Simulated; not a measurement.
# Cd2Te2: results and run times by method

Cd2Te2 has 4 atoms, and is taken here with a charge of +1 and with spin multiplicity 2. A run at the CCSD(T)/def2-SVP level (114 basis functions) took 68 s, on 4 threads of an Intel Xeon 6975P-C (Granite Rapids), building on an earlier run. Every run below took under five minutes.

Neighbour distances: Cd–Te 2.74 Å, Cd–Cd 2.85 Å. Single points, run with an electronic-structure code. Settings: unrestricted; no search from other starts; core potential. Each run used 4 threads of an Intel Xeon 6975P-C (Granite Rapids).

| Method | Basis | Energy (hartree) | Correlation energy (hartree) | Wall time | Notes |
| --- | --- | --- | --- | --- | --- |
| PBE-D4 | def2-TZVP (180 functions) | −871.43609 | – | 2.1 s | started from an earlier run |
| r²SCAN-D4 | def2-TZVP (180 functions) | −871.75510 | – | 4.7 s | started from an earlier run |
| PBE0-D4 | def2-TZVP (180 functions) | −871.44236 | – | 5.5 s |  |
| CCSD(T) | def2-SVP (114 functions) | −868.46853 | −0.95636 | 68 s | 8 frozen orbitals; started from an earlier run |

No ratio to PBE-D4/def2-TZVP is drawn for r²SCAN-D4/def2-TZVP, PBE0-D4/def2-TZVP or CCSD(T)/def2-SVP, because of different settings or a start from an earlier run.

The CCSD(T)/def2-SVP run was launched with `dft run in.yaml --threads 4 --pin off --events-out ev --progress --plain --max-ram 4787MiB`.

Times are wall-clock times, each measured once on a shared host, where other jobs can slow it. The program was a development build of December 2026, and later builds may differ in speed. Results belong to these settings; their convergence is not shown here.
